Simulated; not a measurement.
# AlSi64C63: results and run times by method

The system is a supercell of composition AlSi64C63 with a charge of +1 per cell. A run at the HSE06 level (128 atoms, 1×1×1 shifted k mesh) finished in 41 s, on one NVIDIA H100 GPU and 4 threads of an AMD EPYC 7R13 (Zen 3), building on an earlier run. Every run below took under a minute.

Cell: 128 atoms, edges of 12.388 Å, angles of 60°, 10.50 Å³ per atom. Single points with forces, run with an electronic-structure code. Settings: no spin polarisation. Hardware for each run: one NVIDIA H100 GPU and 4 threads of an AMD EPYC 7R13 (Zen 3).
- PBE (plane waves to 420 eV with PAW (an earlier set); 2×2×2 shifted mesh; started from an earlier run; also populations and analysis of states): 14 s; no gap, largest force 0.514 eV/Å
- r²SCAN (plane waves to 500 eV with PAW (an earlier set); 2×2×2 shifted mesh): 10 s; gap 0.02 eV, largest force 0.480 eV/Å
- HSE06 (plane waves to 420 eV with PAW (an earlier set); 1×1×1 shifted mesh; started from an earlier run; also populations and analysis of states): 41 s; gap 0.69 eV, largest force 0.303 eV/Å

No ratio to PBE is drawn for r²SCAN or HSE06, since the runs differ in settings.

Times are wall-clock times, each measured once on a host shared with other jobs, which makes it rough. Other jobs may have used the GPU too. The program was a development build of December 2026, and later builds may differ in speed. Gaps lie between the cell's highest filled and lowest empty level on the k mesh. The results hold for the settings shown, and need not be converged.
